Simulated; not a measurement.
# The cost of calculations on C2H6N2Si

C2H6N2Si (SMILES C1=NC[SiH2]N1) has 11 atoms, and is taken here as neutral and with spin multiplicity 1. A run at the CCSD(T)/def2-TZVPP level (250 basis functions) needed 95 s, on 4 threads of an Arm Neoverse V2. Every run below took under five minutes.

Neighbour distances include: Si–N 1.75 Å, Si–C 1.90 Å, C–N 1.27 to 1.47 Å, Si–H 1.49 Å. Single points, computed with an electronic-structure code. Hardware for each run: 4 threads of an Arm Neoverse V2.

| Method | Basis | Energy (hartree) | Correlation energy (hartree) | HOMO–LUMO gap (eV) | Dipole (D) | Wall time | Notes |
| --- | --- | --- | --- | --- | --- | --- | --- |
| PBE-D4 | def2-TZVPP (250 functions) | −478.53692 | – | 4.94 | 2.20 | 1.9 s | also forces |
| r²SCAN-D4 | def2-TZVPP (250 functions) | −478.78034 | – | 5.55 | 2.31 | 3.8 s | also forces |
| PBE0-D4 | def2-TZVPP (250 functions) | −478.57625 | – | 6.93 | – | 2.1 s |  |
| ωB97M-V | def2-TZVPP (250 functions) | −478.81513 | – | 10.69 | 2.42 | 8.5 s | also forces |
| ωB97X-V | def2-TZVPP (250 functions) | −478.80925 | – | 11.14 | – | 6.0 s |  |
| B2PLYP | def2-TZVPP (250 functions) | −478.63454 | – | – | – | 4.2 s | 9 frozen orbitals |
| MP2 | def2-QZVPP (478 functions) | −478.08127 | −0.90947 | – | – | 16 s | 9 frozen orbitals |
| CCSD(T) | def2-TZVPP (250 functions) | −478.07952 | −0.92568 | – | – | 95 s | 9 frozen orbitals |

With matching settings and hardware, r²SCAN-D4/def2-TZVPP took about 1.9 times as long as PBE-D4/def2-TZVPP, and ωB97M-V/def2-TZVPP about 4.4 times. No ratio to PBE-D4/def2-TZVPP is drawn for the other higher levels, since the runs differ in settings.

The CCSD(T)/def2-TZVPP run was launched with `dft run in.yaml --threads 4 --pin off --events-out ev --progress --plain --max-ram 10444MiB`.

Each time is the wall time of a single run on a host shared with other jobs, which makes it rough. The times of the program are those of a development build of December 2026. Unless noted, its times include a search for a lower state from other starts. The results hold for the settings shown, and need not be converged.
